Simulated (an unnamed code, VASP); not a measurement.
# Mg6S6 at 2 levels of theory: results, times and hardware

The system is a slab of composition Mg6S6. A relaxation of the atoms at the r²SCAN level (12 atoms, 8×6×1 k mesh) finished in 43 s in the unnamed code, on one NVIDIA H100 GPU and 2 threads of an AMD EPYC 7R13 (Zen 3).

Starting cell: 12 atoms, edges of 4.005, 5.664 and 24.012 Å, angles of 90°. Relaxation of the atoms, computed with the unnamed code. Settings: plane waves to 500 eV with PAW (an earlier set); an 8×6×1 k mesh; no spin polarisation. r²SCAN took 43 s on one NVIDIA H100 GPU and 2 threads of an AMD EPYC 7R13 (Zen 3). Result: gap 3.90 eV.

Another structure of this composition, at the start: 12 atoms, edges of 3.641, 3.641 and 26.873 Å, angles of 90°. Relaxation of the atoms, computed with VASP 6.6.1. Settings: plane waves to 520 eV with PAW (Mg, S); a 7×7×1 k mesh; no spin polarisation; PBE-D3(BJ), with 4 MPI ranks on an Intel Xeon Platinum 8488C (Sapphire Rapids). Result: gap 3.08 eV.

A busy host probably lengthened the run of PBE-D3(BJ).

Times are wall-clock times, each measured once on a shared host, where other jobs can slow it. Other jobs may have used the GPU too. The times of the unnamed code are those of a development build of December 2026. Gaps lie between the cell's highest filled and lowest empty level on the k mesh. Results belong to these settings; their convergence is not shown here.
